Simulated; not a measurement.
# Timings for BGeSiH7: BLYP, CCSD(T) and more

BGeSiH7 (SMILES [BH2][GeH2][SiH3]) has 10 atoms, and is taken here as neutral and with spin multiplicity 1. A run at the CCSD(T)/def2-TZVPP level (219 basis functions) took 86 s, on 2 threads of an Intel Xeon Platinum 8259CL (Cascade Lake).

Neighbour distances include: Ge–Si 2.39 Å, B–Ge 2.04 Å, Ge–H 1.54 Å, Si–H 1.49 Å. Single points, run with an electronic-structure code. Hardware for each run: 2 threads of an Intel Xeon Platinum 8259CL (Cascade Lake).

| Method | Basis | Energy (hartree) | Correlation energy (hartree) | HOMO–LUMO gap (eV) | Dipole (D) | Wall time | Notes |
| --- | --- | --- | --- | --- | --- | --- | --- |
| BLYP-D4 | def2-TZVPP (219 functions) | −2395.56208 | – | 3.47 | – | 3.2 s |  |
| revPBE-D4 | def2-TZVPP (219 functions) | −2395.31490 | – | 3.52 | – | 3.4 s |  |
| B97M-V | def2-TZVPP (219 functions) | −2395.07685 | – | 3.98 | – | 13 s |  |
| r²SCAN-D4 | def2-TZVPP (219 functions) | −2395.46892 | – | 4.02 | 0.17 | 6.0 s | also forces |
| CAM-B3LYP-D4 | def2-TZVPP (219 functions) | −2395.63512 | – | 7.77 | – | 6.0 s |  |
| HSE06-D4 | def2-TZVPP (219 functions) | −2395.09359 | – | 4.68 | – | 5.5 s |  |
| PBE0-D4 | def2-TZVPP (219 functions) | −2395.10308 | – | 5.45 | – | 4.5 s |  |
| PBE-QIDH | def2-TZVPP (219 functions) | −2394.68068 | – | – | – | 8.5 s | 15 frozen orbitals |
| MP2 | def2-QZVPP (426 functions) | −2393.86814 | −0.77587 | – | – | 30 s | 15 frozen orbitals |
| RPA@PBE | def2-TZVPP (219 functions) | −2393.89434 | −0.90956 | – | – | 6.0 s | 15 frozen orbitals |
| CCSD(T) | def2-TZVPP (219 functions) | −2393.60542 | −0.56528 | – | – | 86 s | 15 frozen orbitals |

On like hardware and at like settings, PBE-QIDH/def2-TZVPP took about 2.7 times as long as BLYP-D4/def2-TZVPP, RPA@PBE/def2-TZVPP about 1.9 times and CCSD(T)/def2-TZVPP about 27 times. No ratio to BLYP-D4/def2-TZVPP is drawn for r²SCAN-D4/def2-TZVPP or MP2/def2-QZVPP, since the runs differ in settings.

The CCSD(T)/def2-TZVPP run was launched with `dft run in.yaml --threads 2 --pin off --events-out ev --progress --plain --max-ram 4352MiB`.

Times are wall-clock times, each measured once on a host shared with other jobs, which makes it rough. The program was a development build of December 2026, and later builds may differ in speed. Unless noted, its times include a search for a lower state from other starts. The results hold for the settings shown, and need not be converged.
